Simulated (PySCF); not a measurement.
What r²SCAN and CCSD(T) cost for PHF3

PHF3 (SMILES F[PH+](F)F) has 5 atoms, and is taken here with a charge of +1 and with spin multiplicity 3, which need not be its ground state. A run at the CCSD(T)/STO-3G level (25 basis functions) finished in 1.1 s in PySCF, on 1 thread of an Arm Neoverse V2. Every run below took under a minute.

Neighbour distances: P–F 1.52 Å, P–H 1.37 Å. Single points, run with PySCF 2.14.0. Settings: STO-3G (25 functions); unrestricted. Hardware for each run: 1 thread of an Arm Neoverse V2.

Method   Energy (hartree)  Correlation energy (hartree)  Wall time  Notes
r²SCAN   −632.54076        –                             14 s
B3LYP    −632.58921        –                             8.1 s
M06-2X   −632.59704        –                             14 s
PBE0     −632.24825        –                             8.4 s
B2PLYP   −632.12678        –                             9.6 s      8 frozen orbitals
MP2      −631.02207        −0.12330                      0.68 s     8 frozen orbitals
CCSD(T)  −631.08995        −0.19118                      1.1 s      8 frozen orbitals

At the same numerical settings on the same kind of machine, PBE0 took about 0.60 times as long as r²SCAN, and B2PLYP about 0.68 times. A ratio under one can come from fewer iterations or a quieter host. No ratio to r²SCAN is drawn for MP2 or CCSD(T), because of a very short run. MP2 gives 64 % of the correlation energy of CCSD(T).

The CCSD(T) run was launched with:
    OMP_NUM_THREADS=1 python input.py

Times are wall-clock times, each measured once on a shared host, where other jobs can slow it. The results hold for the settings shown, and need not be converged.
